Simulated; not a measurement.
# The cost of calculations on GaAl2N3

The system is a crystal of composition GaAl2N3. A relaxation of cell and atoms at the r²SCAN level (12 atoms, 8×8×4 k mesh) took 3.2 min, on 2 threads of an Arm Neoverse V2. Every run below took under five minutes.

Starting cell: 12 atoms, space group Cm, edges of 5.949, 5.949 and 7.414 Å, angles of 104.3°, 104.3° and 30.5°, 10.74 Å³ per atom. Relaxations of cell and atoms, run with an electronic-structure code. Settings: an 8×8×4 k mesh; no spin polarisation.

| Method | Basis | Relaxed volume (Å³/atom) | Gap (eV) | Wall time | Hardware | Notes |
| --- | --- | --- | --- | --- | --- | --- |
| PBE | PAW, 420 eV | 11.02 | 3.14 | 2.7 min | 2 threads, Arm Neoverse V1 |  |
| PBEsol | PAW, 420 eV | 10.77 | 3.26 | 37 s | 4 threads, Arm Neoverse V2 | also fields on a grid |
| r²SCAN | PAW, 500 eV | 10.73 | 3.89 | 3.2 min | 2 threads, Arm Neoverse V2 |  |

No ratio to PBE is drawn for r²SCAN, since the runs differ in hardware and settings.

The r²SCAN run was launched with `dft run input.yaml --threads 2 --pin off --max-ram 5120MiB --backend cpu --events-out ev --progress --plain --runs-dir out`.

Times are wall-clock times, each measured once on a shared host, where other jobs can slow it. The program was a development build of December 2026, and later builds may differ in speed. Gaps are read on the k mesh, which can miss the band edges. The results hold for the settings shown, and need not be converged.
